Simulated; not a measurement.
# RbSnF3 at 4 levels of theory: results, times and hardware

The system is a crystal of composition RbSnF3. A run at the HSE06 level (5 atoms, 4×4×4 k mesh) finished in 3.6 min, on 4 threads of an Arm Neoverse N1.

Cell: 5 atoms, space group Pm, edges of 4.386, 4.367 and 6.153 Å, angles of 70.1°, 90° and 90°, 22.16 Å³ per atom. Single points with forces, stress and bands on a path, run with an electronic-structure code. Settings: no spin polarisation. Each one ran with 4 threads of an Arm Neoverse N1.
- PBE (plane waves to 420 eV with PAW; 6×6×4 mesh): 15 s; gap 3.47 eV, pressure 2.6 GPa, largest force 0.514 eV/Å
- r²SCAN (plane waves to 500 eV with PAW; 6×6×4 mesh): 30 s; gap 3.94 eV, pressure 0.0 GPa, largest force 0.001 eV/Å
- HSE06 (plane waves to 420 eV with PAW; 4×4×4 mesh): 3.6 min; gap 4.45 eV, pressure 0.8 GPa, largest force 0.084 eV/Å
- PBE0 (plane waves to 420 eV with PAW; 4×4×4 mesh): 3.6 min; gap 5.18 eV, pressure 0.7 GPa, largest force 0.087 eV/Å

No ratio to PBE is drawn for r²SCAN, HSE06 or PBE0, since the runs differ in settings.

Starting cell: 5 atoms, space group P1, edges of 4.610, 4.639 and 5.300 Å, angles of 83.3°, 85.6° and 89.6°, 22.45 Å³ per atom. Relaxations of cell and atoms, computed with an electronic-structure code. Settings: no spin polarisation.
- PBE (plane waves to 420 eV with PAW; 6×6×4 mesh): 9.1 min on 1 thread of an Arm Neoverse V2; relaxed volume 24.41 Å³/atom, gap 3.57 eV
- r²SCAN (plane waves to 500 eV with PAW; 4×4×4 mesh): 12 min on 1 thread of an Arm Neoverse N1; relaxed volume 21.90 Å³/atom, gap 3.98 eV

No ratio is drawn from the two times, since the runs differ in hardware and settings.

The HSE06 run was launched with `dft run input.yaml --threads 4 --pin off --max-ram 5529MiB --backend cpu --events-out ev --progress --plain --runs-dir out`.

Each time is the wall time of a single run on a host shared with other jobs, which makes it rough. The times of the program are those of a development build of December 2026. Gaps are read on the k mesh, which can miss the band edges. The results hold for the settings shown, and need not be converged.
